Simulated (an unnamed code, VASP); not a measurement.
# Timings for Cd5Zn3Te3Se5: HSE06 and more

The system is an interface cell of composition Cd5Zn3Te3Se5. A run at the HSE06 level (16 atoms, 4×4×1 k mesh) needed 27 s in the unnamed code, on one NVIDIA H100 GPU and 4 threads of an AMD EPYC 7R13 (Zen 3).

Cell: 16 atoms, edges of 4.289, 4.289 and 24.350 Å, angles of 90°. Single points with forces, populations, fields on a grid and analysis of states, computed with the unnamed code. Settings: a 4×4×1 k mesh; no spin polarisation. Hardware for each run: one NVIDIA H100 GPU and 4 threads of an AMD EPYC 7R13 (Zen 3).

| Method | Basis | Gap (eV) | Largest force (eV/Å) | Wall time |
| --- | --- | --- | --- | --- |
| r²SCAN | PAW, 500 eV | 0.95 | 0.036 | 6.8 s |
| HSE06 | PAW, 420 eV | 1.37 | 0.045 | 27 s |

No ratio is drawn from the two times, since the runs differ in settings.

The cell is the same as above. Single points with forces and stress, run with VASP 6.6.1. Settings: no spin polarisation.

| Method | Basis | k mesh | Gap (eV) | Largest force (eV/Å) |
| --- | --- | --- | --- | --- |
| PBEsol | PAW (Cd, Se, Te, Zn), 400 eV | 6×6×1 | 0.42 | 0.020 |
| r²SCAN | PAW (Cd, Se, Te, Zn), 440 eV | 4×4×1 | 0.95 | 0.053 |

The HSE06 run was launched with `dft run in.yaml --threads 4 --pin off --max-ram 42750MiB --runs-dir r --events-out ev --progress --plain --backend cuda --devices 0, --max-vram 37GiB`.

Times are wall-clock times, each measured once on a host shared with other jobs, which makes it rough. Other jobs may have used the GPU too. The unnamed code was a development build of December 2026, and later builds may differ in speed. Gaps lie between the cell's highest filled and lowest empty level on the k mesh. Results belong to these settings; their convergence is not shown here.
